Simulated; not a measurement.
How long does HSE06 take for Ge24F2?

The system is a slab of composition Ge24F2. A run at the HSE06 level (26 atoms, 4×4×1 k mesh) took 87 s, on one NVIDIA GB300 GPU and 8 threads of an Arm Neoverse V2. Every run below took under five minutes.

Cell: 26 atoms, edges of 4.013, 4.013 and 52.364 Å, angles of 90°, 90° and 120°. Single point with forces, populations and analysis of states, computed with an electronic-structure code. Settings: plane waves to 420 eV with PAW; a 4×4×1 k mesh; no spin polarisation. HSE06 took 87 s on one NVIDIA GB300 GPU and 8 threads of an Arm Neoverse V2. Result: gap 0.83 eV, largest force 0.351 eV/Å.

Starting cell: 26 atoms, edges of 4.013, 4.013 and 52.364 Å, angles of 90°, 90° and 120°. Its atoms' positions may differ from those above. Relaxation of the atoms, run with an electronic-structure code. Further output: populations. Settings: plane waves to 420 eV with PAW; a 6×6×1 k mesh; no spin polarisation. PBEsol took 19 s on one NVIDIA GB300 GPU and 8 threads of an Arm Neoverse V2. Result: gap 0.05 eV.

The HSE06 run was launched with:
    dft run in.yaml --threads 8 --pin off --max-ram 118750MiB --runs-dir r --events-out ev --progress --plain --backend cuda --devices 0,

Times are wall-clock times, each measured once on a host shared with other jobs, which makes it rough. Other jobs may have used the GPU too. The times of the program are those of a development build of December 2026. Gaps lie between the cell's highest filled and lowest empty level on the k mesh. Results belong to these settings; their convergence is not shown here.
